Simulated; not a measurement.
# What PBE and HSE06 cost for Ga20C5As20NH5

The system is a slab of composition Ga20C5As20NH5. A run at the HSE06-D3(BJ) level (51 atoms, 3×2×1 k mesh) finished in 58 s, on one NVIDIA H100 GPU and 4 threads of an AMD EPYC 7R13 (Zen 3). Every run below took under five minutes.

Cell: 51 atoms, edges of 7.995, 11.306 and 23.495 Å, angles of 90°. Single points, run with an electronic-structure code. Settings: a 3×2×1 k mesh; no spin polarisation.

| Method | Basis | Gap (eV) | Largest force (eV/Å) | Wall time | Hardware | Notes |
| --- | --- | --- | --- | --- | --- | --- |
| PBE | PAW, 420 eV | 0.26 | 1.491 | 37 s | 8 threads, Intel Xeon Platinum 8488C (Sapphire Rapids) | also forces |
| RPBE | PAW, 420 eV | 0.32 | 1.637 | 38 s | 8 threads, Intel Xeon Platinum 8488C (Sapphire Rapids) | also forces |
| r²SCAN | PAW, 500 eV | 0.49 | 1.630 | 79 s | 8 threads, Intel Xeon Platinum 8488C (Sapphire Rapids) | also forces |
| HSE06-D3(BJ) | PAW, 420 eV | 0.86 | – | 58 s | 1 × NVIDIA H100 + 4 threads, AMD EPYC 7R13 (Zen 3) |  |

No ratio to PBE is drawn for r²SCAN or HSE06-D3(BJ), since the runs differ in hardware or settings. From PBE to HSE06-D3(BJ) the gap goes from 0.26 to 0.86 eV. The forces show that the atoms are well away from equilibrium.

The r²SCAN run was launched with `dft run input.yaml --threads 8 --pin off --max-ram 15360MiB --backend cpu --events-out ev --progress --plain --runs-dir out`.

Each time is the wall time of a single run on a host shared with other jobs, which makes it rough. Other jobs may have used the GPU too. The times of the program are those of a development build of December 2026. Gaps lie between the cell's highest filled and lowest empty level on the k mesh. The results hold for the settings shown, and need not be converged.
